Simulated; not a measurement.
# How long does PBE0 take for BSiH4F?

BSiH4F (SMILES [BH3-][SiH+]F) has 7 atoms, and is taken here as neutral and with spin multiplicity 1. A geometry optimisation at the PBE0-D4/def2-TZVP level (123 basis functions) needed 35 s, on 2 threads of an Intel Xeon at 2.5 GHz. Every run below took under a minute.

Neighbour distances: Si–F 1.63 Å, B–Si 1.92 Å, Si–H 1.47 Å, B–H 1.20 Å. Single points, run with an electronic-structure code. Hardware for each run: 1 thread of an Intel Xeon at 2.5 GHz (Skylake/Cascade Lake).
- r²SCAN-D4 (def2-SVP, 66 functions; no search from other starts): 5.8 s; energy −416.29315 hartree
- HF (STO-3G, 23 functions): 0.76 s; energy −410.28842 hartree

No ratio is drawn from the two times, since the runs differ in settings. A busy host probably lengthened the run of r²SCAN-D4/def2-SVP.

Neighbour distances at the start: Si–F 1.64 Å, B–Si 1.89 Å, Si–H 1.51 Å, B–H 1.21 to 1.34 Å. Geometry optimisation, run with an electronic-structure code. Settings: def2-TZVP (123 functions). PBE0-D4 took 35 s on 2 threads of an Intel Xeon at 2.5 GHz. Result: energy −416.40677 hartree, dipole 1.60 D.

The PBE0-D4/def2-TZVP run was launched with `dft run in.yaml --threads 2 --pin off --events-out ev --progress --plain --max-ram 4352MiB`.

Times are wall-clock times, each measured once on a shared host, where other jobs can slow it. The times of the program are those of a development build of December 2026. Unless noted, its times include a search for a lower state from other starts. The results hold for the settings shown, and need not be converged.
